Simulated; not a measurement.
# How long does HSE06 take for Si24N?

The system is a supercell of composition Si24N with a charge of +1 per cell. A run at the HSE06 level (25 atoms, 1×1×1 shifted k mesh) needed 9.6 s, on one NVIDIA H100 GPU and 4 threads of an AMD EPYC 7R13 (Zen 3).

Cell: 25 atoms, edges of 7.683, 7.683 and 11.525 Å, angles of 60°, 19.24 Å³ per atom. Single points with forces, populations and analysis of states, run with an electronic-structure code. Settings: a 1×1×1 shifted k mesh; no spin polarisation; symmetry off.
- r²SCAN (plane waves to 500 eV with PAW): 12 s on 4 threads of an AMD EPYC 7R13 (Zen 3); gap 1.06 eV, largest force 0.198 eV/Å
- HSE06 (plane waves to 420 eV with PAW): 9.6 s on one NVIDIA H100 GPU and 4 threads of an AMD EPYC 7R13 (Zen 3); gap 1.48 eV, largest force 0.120 eV/Å

No cost ratio is given, since the runs differ in hardware and settings. At one k point in this cell, the results of HSE06 may be off.

The HSE06 run was launched with `dft run in.yaml --threads 4 --pin off --max-ram 61750MiB --runs-dir r --events-out ev --progress --plain --backend cuda --devices 0, --max-vram 37GiB`.

Each time is the wall time of a single run on a host shared with other jobs, which makes it rough. Other jobs may have used the GPU too. The times of the program are those of a development build of December 2026. Gaps lie between the cell's highest filled and lowest empty level on the k mesh. The 1×1×1 mesh is coarse, and a denser one would cost more. The results hold for the settings shown, and need not be converged.
